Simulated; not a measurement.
# La2H8O7 at 3 levels of theory: results, times and hardware

La2H8O7 has 17 atoms, and is taken here with a charge of −1 and with spin multiplicity 2. A run at the PBE0-D4/def2-SVP level (202 basis functions) finished in 16 s, on 4 threads of an Arm Neoverse V2.

Neighbour distances: La–La 3.48 Å, La–O 2.21 to 2.64 Å, La–H 2.62 to 2.63 Å, O–H 0.97 to 1.00 Å. Single points, run with an electronic-structure code. Settings: def2-SVP (202 functions); unrestricted; no search from other starts; core potential. Each run used 4 threads of an Arm Neoverse V2.
- PBE-D4 (started from an earlier run): 8.5 s; energy −594.09511 hartree
- CAM-B3LYP-D4 (started from an earlier run): 15 s; energy −594.37454 hartree
- PBE0-D4: 16 s; energy −594.03670 hartree

No ratio to PBE-D4 is drawn for CAM-B3LYP-D4 or PBE0-D4, because of different settings or a start from an earlier run. The highest filled level lies above zero in at least one run, where the extra charge is then held only by the finite basis.

The PBE0-D4 run was launched with `dft run in.yaml --threads 4 --pin off --events-out ev --progress --plain --max-ram 4787MiB`.

Times are wall-clock times, each measured once on a host shared with other jobs, which makes it rough. The program was a development build of December 2026, and later builds may differ in speed. Results belong to these settings; their convergence is not shown here.
